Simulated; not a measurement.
# C46H42O12S6Si2 at 2 levels of theory: results, times and hardware

C46H42O12S6Si2 has 108 atoms, and is taken here with a charge of +1 and with spin multiplicity 2. A run at the PBE0-D4/def2-SVP level (1166 basis functions) needed 26 s, on one NVIDIA H100 GPU and 11 threads of an AMD EPYC 7R13 (Zen 3). Every run below took under a minute.

Neighbour distances include: C–S 1.75 to 1.76 Å, Si–C 1.84 to 1.88 Å, C–O 1.35 to 1.43 Å, C–C 1.23 to 1.52 Å. Single points, computed with an electronic-structure code. Settings: def2-SVP (1166 functions); unrestricted; no search from other starts; density fitting. Hardware for each run: one NVIDIA H100 GPU and 11 threads of an AMD EPYC 7R13 (Zen 3).

| Method | Energy (hartree) | Wall time | Notes |
| --- | --- | --- | --- |
| PBE-D4 | −5641.51901 | 11 s | started from an earlier run |
| PBE0-D4 | −5641.86315 | 26 s |  |

No cost ratio is given, since the runs differ in settings.

The PBE0-D4 run was launched with `dft run in.yaml --threads 11 --pin off --events-out ev --progress --plain --max-ram 174080MiB --backend cuda --devices 0, --max-vram 75GiB`.

Times are wall-clock times, each measured once on a shared host, where other jobs can slow it. The program was a development build of December 2026, and later builds may differ in speed. Results belong to these settings; their convergence is not shown here.
